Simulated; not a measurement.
# KInSiH4OCl at 3 levels of theory: results, times and hardware

KInSiH4OCl has 9 atoms, and is taken here with a charge of +1 and with spin multiplicity 1. A run at the CCSD(T)/def2-SVP level (120 basis functions) needed 18 s, on 2 threads of an Arm Neoverse V2. Every run below took under a minute.

Neighbour distances include: In–Cl 2.59 Å, K–Cl 3.02 Å, K–O 2.58 Å, Si–O 1.70 Å. Single points, computed with an electronic-structure code. Settings: core potential. Each run used 2 threads of an Arm Neoverse V2.

| Method | Basis | Energy (hartree) | Correlation energy (hartree) | HOMO–LUMO gap (eV) | Wall time | Notes |
| --- | --- | --- | --- | --- | --- | --- |
| PBE0 | def2-TZVPD (257 functions) | −1616.90345 | – | 6.06 | 15 s | also forces |
| MP2 | def2-TZVPP (254 functions) | −1615.06823 | −0.98923 | – | 8.4 s | 20 frozen orbitals |
| CCSD(T) | def2-SVP (120 functions) | −1614.24721 | −0.60095 | – | 18 s | 20 frozen orbitals |

No ratio to PBE0/def2-TZVPD is drawn for MP2/def2-TZVPP or CCSD(T)/def2-SVP, since the runs differ in settings.

The CCSD(T)/def2-SVP run was launched with `dft run input.yaml --threads 2 --pin off --max-ram 4350MiB --events-out events.jsonl --progress --plain --runs-dir runs`.

Times are wall-clock times, each measured once on a shared host, where other jobs can slow it. The times of the program are those of a development build of December 2026. Unless noted, its times include a search for a lower state from other starts. Results belong to these settings; their convergence is not shown here.
